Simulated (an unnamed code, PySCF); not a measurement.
# How long does CCSD(T) take for CH8InN?

CH8InN (SMILES C[NH2+][InH3-]) has 11 atoms, and is taken here as neutral and with spin multiplicity 1. A run at the CCSD(T)/def2-TZVPP level (224 basis functions) needed 91 s in the unnamed code, on 4 threads of an Arm Neoverse V1.

Neighbour distances include: In–N 2.38 Å, C–N 1.47 Å, In–H 1.74 Å, N–H 1.01 Å. Single points, computed with the unnamed code. Settings: core potential. Hardware for each run: 4 threads of an Arm Neoverse V1.

| Method | Basis | Energy (hartree) | Correlation energy (hartree) | HOMO–LUMO gap (eV) | Dipole (D) | Wall time | Notes |
| --- | --- | --- | --- | --- | --- | --- | --- |
| LDA | def2-TZVPP (224 functions) | −286.61645 | – | 4.92 | – | 1.0 s |  |
| BLYP-D4 | def2-TZVPP (224 functions) | −287.73013 | – | 4.96 | – | 1.8 s |  |
| B97M-V | def2-TZVPP (224 functions) | −287.82072 | – | 5.51 | – | 8.0 s |  |
| r²SCAN-D4 | def2-TZVPP (224 functions) | −287.83117 | – | 5.83 | 4.78 | 3.7 s | also forces |
| BHLYP-D4 | def2-TZVPP (224 functions) | −287.68484 | – | 8.64 | – | 2.3 s |  |
| HSE06-D4 | def2-TZVPP (224 functions) | −287.69555 | – | 6.18 | – | 2.4 s |  |
| PBE0-D4 | def2-TZVPP (224 functions) | −287.70395 | – | 6.93 | – | 2.1 s |  |
| PBE-QIDH | def2-TZVPP (224 functions) | −287.48404 | – | – | – | 4.4 s | 6 frozen orbitals |
| MP2 | def2-QZVPP (436 functions) | −287.13906 | −0.93449 | – | – | 15 s | 6 frozen orbitals |
| RPA@PBE | def2-TZVPP (224 functions) | −287.31927 | −1.16557 | – | – | 4.4 s | 6 frozen orbitals |
| CCSD(T) | def2-TZVPP (224 functions) | −286.97524 | −0.77701 | – | – | 91 s | 6 frozen orbitals |

On like hardware and at like settings, PBE-QIDH/def2-TZVPP took about 4.4 times as long as LDA/def2-TZVPP, RPA@PBE/def2-TZVPP about 4.4 times and CCSD(T)/def2-TZVPP about 91 times. No ratio to LDA/def2-TZVPP is drawn for r²SCAN-D4/def2-TZVPP or MP2/def2-QZVPP, since the runs differ in settings.

Another geometry was used too. Neighbour distances include: In–N 2.34 Å, C–N 1.46 Å, In–H 1.69 Å, N–H 1.02 Å. Single points, run with PySCF 2.14.0. Each one ran with 1 thread of an Intel Xeon at 2.5 GHz (Skylake/Cascade Lake).

| Method | Basis | Energy (hartree) | Correlation energy (hartree) | HOMO–LUMO gap (eV) | Dipole (D) | Notes |
| --- | --- | --- | --- | --- | --- | --- |
| PBE | def2-TZVP (160 functions) | −287.67413 | – | 5.00 | 4.93 | core potential; also forces |
| M06-2X | def2-TZVP (160 functions) | −287.68347 | – | 8.48 | 4.91 | core potential; also forces |
| MP2 | STO-3G (45 functions) | −5778.81686 | −0.14079 | – | – | 20 frozen orbitals; also forces |
| CCSD(T) | def2-SVPD (136 functions) | −286.61477 | −0.53234 | – | – | 6 frozen orbitals; core potential |

The CCSD(T)/def2-TZVPP run was launched with `dft run in.yaml --threads 4 --pin off --events-out ev --progress --plain --max-ram 10444MiB`.

Each time is the wall time of a single run on a shared host, where other jobs can slow it. The times of the unnamed code are those of a development build of December 2026. Unless noted, its times include a search for a lower state from other starts. Results belong to these settings; their convergence is not shown here.
